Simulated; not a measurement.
# What PBE and HSE06 cost for CuAl15N15

The system is a supercell of composition CuAl15N15 with a charge of +1 per cell. A run at the HSE06 level (31 atoms, 1×1×1 shifted k mesh) took 12 s, on one NVIDIA H100 GPU and 2 threads of an AMD EPYC 7R13 (Zen 3), building on an earlier run. Every run below took under a minute.

Cell: 31 atoms, edges of 6.260, 6.260 and 10.036 Å, angles of 90°, 90° and 120°, 10.99 Å³ per atom. Single points with forces, run with an electronic-structure code. Settings: a 1×1×1 shifted k mesh; no spin polarisation. Hardware for each run: one NVIDIA H100 GPU and 2 threads of an AMD EPYC 7R13 (Zen 3).

| Method | Basis | Gap (eV) | Largest force (eV/Å) | Wall time | Notes |
| --- | --- | --- | --- | --- | --- |
| PBE | PAW, 550 eV | 0.92 | 0.018 | 5.7 s |  |
| r²SCAN | PAW, 500 eV | 1.06 | 0.200 | 6.8 s |  |
| HSE06 | PAW, 420 eV | 2.12 | 0.458 | 12 s | started from an earlier run; also populations and analysis of states |

No ratio to PBE is drawn for r²SCAN or HSE06, since the runs differ in settings. At one k point in this cell, the results of HSE06 may be off.

Times are wall-clock times, each measured once on a shared host, where other jobs can slow it. Other jobs may have used the GPU too. The program was a development build of December 2026, and later builds may differ in speed. Gaps lie between the cell's highest filled and lowest empty level on the k mesh. The 1×1×1 mesh is coarse, and a denser one would cost more. Results belong to these settings; their convergence is not shown here.
